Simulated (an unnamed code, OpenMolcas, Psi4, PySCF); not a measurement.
# The cost of calculations on C3H6O

C3H6O (SMILES CCC=O) has 10 atoms, and is taken here as neutral and with spin multiplicity 3, which need not be its ground state. A run at the CCSD(T)/cc-pVDZ level (86 basis functions) finished in 69 s in the unnamed code, on 1 thread of an Arm Neoverse V2.

Neighbour distances: C–O 1.20 Å, C–C 1.50 to 1.52 Å, C–H 1.09 to 1.11 Å. Single points, run with the unnamed code. Settings: cc-pVDZ (86 functions); unrestricted. Each run used 1 thread of an Arm Neoverse V2.

| Method | Energy (hartree) | Correlation energy (hartree) | Wall time | Notes |
| --- | --- | --- | --- | --- |
| BLYP | −192.92795 | – | 7.5 s |  |
| PBE | −192.76926 | – | 7.5 s |  |
| r²SCAN | −192.90873 | – | 17 s |  |
| HF | −191.85563 | – | 2.6 s |  |
| B3LYP | −193.01578 | – | 11 s |  |
| HSE06 | −192.78221 | – | 11 s |  |
| ωB97M-V | −192.91560 | – | 89 s |  |
| B2PLYP | −192.80405 | – | 13 s | 4 frozen orbitals |
| MP2 | −192.40451 | −0.54888 | 2.8 s | 4 frozen orbitals |
| RPA@PBE | −192.74984 | −0.94241 | 14 s | 4 frozen orbitals |
| CCSD(T) | −192.47819 | −0.62256 | 69 s | 4 frozen orbitals |

No ratio to PBE is drawn for the higher levels, because of different settings or searches for a lower state. MP2 gives 88 % of the correlation energy of CCSD(T).

The geometry is the same as above. Single points, computed with Psi4 1.11. Settings: cc-pVDZ (86 functions); unrestricted.

| Method | Energy (hartree) | Correlation energy (hartree) | Dipole (D) | Hardware | Notes |
| --- | --- | --- | --- | --- | --- |
| PBE | −192.76926 | – | 1.61 | 1 thread, Intel Xeon 6975P-C (Granite Rapids) | also forces |
| r²SCAN | −192.90874 | – | 1.66 | 1 thread, AMD EPYC 9R45 (Zen 5) | also forces |
| HF | −191.85563 | – | 1.32 | 1 thread, Intel Xeon 6975P-C (Granite Rapids) | also forces |
| PBE0 | −192.79262 | – | 1.57 | 1 thread, AMD EPYC 9R45 (Zen 5) |  |
| DSD-PBEP86 | −192.60207 | – | – | 1 thread, Intel Xeon 6975P-C (Granite Rapids) | 4 frozen orbitals; density fitting for correlation |
| MP2 | −192.40451 | −0.54888 | – | 1 thread, Intel Xeon 6975P-C (Granite Rapids) | 4 frozen orbitals |
| MP3 | −192.44923 | −0.59360 | – | 1 thread, Intel Xeon 6975P-C (Granite Rapids) | 4 frozen orbitals |
| CCSD | −192.46147 | −0.60584 | – | 1 thread, Intel Xeon 6975P-C (Granite Rapids) | 4 frozen orbitals |

MP2 gives 91 % of the correlation energy of CCSD.

The geometry is the same as above. Single points, computed with PySCF 2.14.0. Settings: cc-pVDZ (86 functions); unrestricted.

| Method | Energy (hartree) | Correlation energy (hartree) | Dipole (D) | Hardware | Notes |
| --- | --- | --- | --- | --- | --- |
| PBE | −192.76926 | – | 1.61 | 1 thread, Arm Neoverse V2 |  |
| r²SCAN | −192.90872 | – | 1.66 | 1 thread, Arm Neoverse V2 |  |
| B3LYP | −193.01578 | – | 1.56 | 1 thread, Arm Neoverse V2 |  |
| B2PLYP | −192.80405 | – | – | 1 thread, Arm Neoverse N1 | 4 frozen orbitals |
| CCSD(T) | −192.47819 | −0.62256 | – | 1 thread, Arm Neoverse V2 | 4 frozen orbitals |

The geometry is the same as above. Single points, computed with OpenMolcas 26.06. Settings: cc-pVDZ (86 functions). Each run used 1 thread of an Arm Neoverse V2.

| Method | Energy (hartree) | Dipole (D) | Notes |
| --- | --- | --- | --- |
| PBE | −192.76926 | 1.61 | unrestricted |
| r²SCAN | −192.90873 | 1.66 | unrestricted |
| HF | −191.85563 | 1.32 | unrestricted |
| B3LYP | −193.01578 | 1.56 | unrestricted |
| CCSD(T) | −192.47815 | – | 4 frozen orbitals; restricted open-shell |

The CCSD(T) (unnamed code) run was launched with `dft run job.yaml --threads 1 --pin off --max-ram 3480MiB --events-out events.jsonl --progress --plain --runs-dir runs`.

Each time is the wall time of a single run on a host shared with other jobs, which makes it rough. The times of the unnamed code are those of a development build of December 2026. Unless noted, its times include a search for a lower state from other starts. The results hold for the settings shown, and need not be converged.
